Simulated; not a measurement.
# What PBE and CCSD(T) cost for LaI3

LaI3 has 4 atoms, and is taken here as neutral and with spin multiplicity 5, which need not be its ground state. A run at the CCSD(T)/def2-SVP level (110 basis functions) took 2.8 min, on 4 threads of an Arm Neoverse V1, building on an earlier run.

Neighbour distances: La–I 3.22 to 3.37 Å, I–I 3.16 Å. Single points, run with an electronic-structure code. Settings: unrestricted; no search from other starts; core potential; started from an earlier run. Each run used 4 threads of an Arm Neoverse V1.

| Method | Basis | Energy (hartree) | Correlation energy (hartree) | Wall time | Notes |
| --- | --- | --- | --- | --- | --- |
| PBE-D4 | def2-TZVP (190 functions) | −924.70965 | – | 19 s |  |
| revPBE-D4 | def2-TZVP (190 functions) | −924.89652 | – | 17 s |  |
| r²SCAN-D4 | def2-TZVP (190 functions) | −925.08884 | – | 94 s |  |
| CAM-B3LYP-D4 | def2-TZVP (190 functions) | −924.67072 | – | 44 s |  |
| PBE0-D4 | def2-TZVP (190 functions) | −924.75226 | – | 29 s |  |
| MP2 | def2-TZVP (190 functions) | −922.81891 | −1.63909 | 49 s | 12 frozen orbitals |
| CCSD(T) | def2-SVP (110 functions) | −921.66080 | −0.51041 | 2.8 min | 12 frozen orbitals |

No ratio to PBE-D4/def2-TZVP is drawn for the higher levels, because of different settings or a start from an earlier run.

The CCSD(T)/def2-SVP run was launched with `dft run in.yaml --threads 4 --pin off --events-out ev --progress --plain --max-ram 4787MiB`.

Times are wall-clock times, each measured once on a host shared with other jobs, which makes it rough. The program was a development build of December 2026, and later builds may differ in speed. Results belong to these settings; their convergence is not shown here.
